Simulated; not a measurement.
# KH2 at 11 levels of theory: results, times and hardware

KH2 has 3 atoms, and is taken here with a charge of −1 and with spin multiplicity 3, which need not be its ground state. A run at the CCSD(T)/def2-TZVPPD level (70 basis functions) took 0.80 s, on 4 threads of an Arm Neoverse V2, building on an earlier run. Every run below took under ten seconds.

No bond of normal length joins K, H and H, which come within 1.97 Å. Single points, computed with an electronic-structure code. Settings: unrestricted; no search from other starts. Each one ran with 4 threads of an Arm Neoverse V2.

| Method | Basis | Energy (hartree) | Correlation energy (hartree) | Wall time | Notes |
| --- | --- | --- | --- | --- | --- |
| PBE-D4 | def2-TZVPD (54 functions) | −600.82578 | – | 0.50 s | started from an earlier run |
| revPBE-D4 | def2-TZVPD (54 functions) | −601.05221 | – | 0.50 s | started from an earlier run |
| r²SCAN-D4 | def2-TZVPD (54 functions) | −600.97975 | – | 1.1 s | started from an earlier run |
| HF | STO-3G (15 functions) | −593.84227 | – | 0.05 s |  |
| BHLYP-D4 | def2-TZVPD (54 functions) | −601.05660 | – | 0.45 s | started from an earlier run |
| CAM-B3LYP-D4 | def2-TZVPD (54 functions) | −601.06175 | – | 0.55 s | started from an earlier run |
| ωB97M-V | def2-TZVPD (54 functions) | −600.95636 | – | 2.2 s | started from an earlier run |
| B2PLYP | def2-TZVPD (54 functions) | −600.84570 | – | 0.55 s | 5 frozen orbitals; started from an earlier run |
| MP2 | def2-TZVPD (54 functions) | −600.37965 | −0.18458 | 0.15 s | 5 frozen orbitals; started from an earlier run |
| RPA@PBE | def2-TZVPD (54 functions) | −600.53186 | −0.35103 | 0.60 s | 5 frozen orbitals; started from an earlier run |
| CCSD(T) | def2-TZVPPD (70 functions) | −600.41427 | −0.21886 | 0.80 s | 5 frozen orbitals; started from an earlier run |

No ratio to PBE-D4/def2-TZVPD is drawn for the higher levels, because of different settings or a start from an earlier run. The highest filled level lies above zero in at least one run, where the extra charge is then held only by the finite basis.

The CCSD(T)/def2-TZVPPD run was launched with `dft run in.yaml --threads 4 --pin off --events-out ev --progress --plain --max-ram 3916MiB`.

Times are wall-clock times, each measured once on a shared host, where other jobs can slow it. The times of the program are those of a development build of December 2026. The results hold for the settings shown, and need not be converged.
